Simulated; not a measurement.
# C7H7OP at 2 levels of theory: results, times and hardware

C7H7OP (SMILES C=Cc1cccc(O)p1) has 16 atoms, and is taken here as neutral and with spin multiplicity 1. A run at the r²SCAN-D4/def2-SVP level (165 basis functions) finished in 5.4 s, on 2 threads of an Arm Neoverse V1. Every run below took under ten seconds.

Neighbour distances include: C–P 1.75 Å, C–O 1.36 Å, C–C 1.33 to 1.46 Å, O–H 0.97 Å. Single points, run with an electronic-structure code. Each one ran with 2 threads of an Arm Neoverse V1.

| Method | Basis | Energy (hartree) | HOMO–LUMO gap (eV) | Wall time | Notes |
| --- | --- | --- | --- | --- | --- |
| r²SCAN-D4 | def2-SVP (165 functions) | −686.92083 | 3.31 | 5.4 s | no search from other starts |
| HF | STO-3G (56 functions) | −676.58666 | – | 0.44 s |  |

No cost ratio is given, since the runs differ in settings.

The r²SCAN-D4/def2-SVP run was launched with `dft run input.yaml --threads 2 --pin off --max-ram 5220MiB --events-out events.jsonl --progress --plain --runs-dir runs`.

Each time is the wall time of a single run on a shared host, where other jobs can slow it. The program was a development build of December 2026, and later builds may differ in speed. Unless noted, its times include a search for a lower state from other starts. Results belong to these settings; their convergence is not shown here.
